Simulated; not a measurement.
# C4H14Si4: results and run times by method

C4H14Si4 has 22 atoms, and is taken here with a charge of +1 and with spin multiplicity 2. A run at the B3LYP-D4/def2-TZVP level (356 basis functions) finished in 60 s, on 4 threads of an Arm Neoverse V2, building on an earlier run. Every run below took under five minutes.

Neighbour distances: Si–C 1.90 to 1.91 Å, Si–H 1.51 Å, C–H 1.11 Å. Single points, run with an electronic-structure code. Settings: def2-TZVP (356 functions); unrestricted; no search from other starts. Each one ran with 4 threads of an Arm Neoverse V2.
- PBE-D4 (started from an earlier run): 80 s; energy −1317.84773 hartree
- B3LYP-D4 (started from an earlier run): 60 s; energy −1318.77016 hartree
- PBE0-D4: 2.3 min; energy −1317.98082 hartree

No ratio to PBE-D4 is drawn for B3LYP-D4 or PBE0-D4, because of different settings or a start from an earlier run.

The B3LYP-D4 run was launched with `dft run in.yaml --threads 4 --pin off --events-out ev --progress --plain --max-ram 4787MiB`.

Each time is the wall time of a single run on a host shared with other jobs, which makes it rough. The times of the program are those of a development build of December 2026. The results hold for the settings shown, and need not be converged.
